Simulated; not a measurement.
# Timings for C7H6N2: r²SCAN, CCSD(T) and more

C7H6N2 (SMILES C#Cc1cc(C=C)n[nH]1) has 15 atoms, and is taken here as neutral and with spin multiplicity 1. A run at the CCSD(T)/def2-SVP level (156 basis functions) needed 4.1 min, on 2 threads of an AMD EPYC (Zen 3).

Neighbour distances include: N–N 1.32 Å, C–N 1.34 to 1.37 Å, C–C 1.21 to 1.46 Å, N–H 1.01 Å. Single points, run with an electronic-structure code. Each run used 2 threads of an AMD EPYC (Zen 3).
- MP2 (def2-TZVPP, 363 functions; 9 frozen orbitals): 84 s; energy −378.98535 hartree, correlation energy −1.49117 hartree
- CCSD(T) (def2-SVP, 156 functions; 9 frozen orbitals): 4.1 min; energy −378.39843 hartree, correlation energy −1.32616 hartree

No cost ratio is given, since the runs differ in settings.

Another geometry was used too. Neighbour distances include: N–N 1.32 Å, C–N 1.33 to 1.36 Å, C–C 1.20 to 1.45 Å, N–H 1.01 Å. Single point, computed with an electronic-structure code. Settings: def2-SVP (156 functions); no search from other starts. r²SCAN-D4 took 9.7 s on 2 threads of an AMD EPYC (Zen 3). Result: energy −379.25391 hartree, HOMO–LUMO gap 4.13 eV.

The CCSD(T)/def2-SVP run was launched with `dft run input.yaml --threads 2 --pin off --max-ram 5220MiB --events-out events.jsonl --progress --plain --runs-dir runs`.

Each time is the wall time of a single run on a host shared with other jobs, which makes it rough. The times of the program are those of a development build of December 2026. Unless noted, its times include a search for a lower state from other starts. The results hold for the settings shown, and need not be converged.
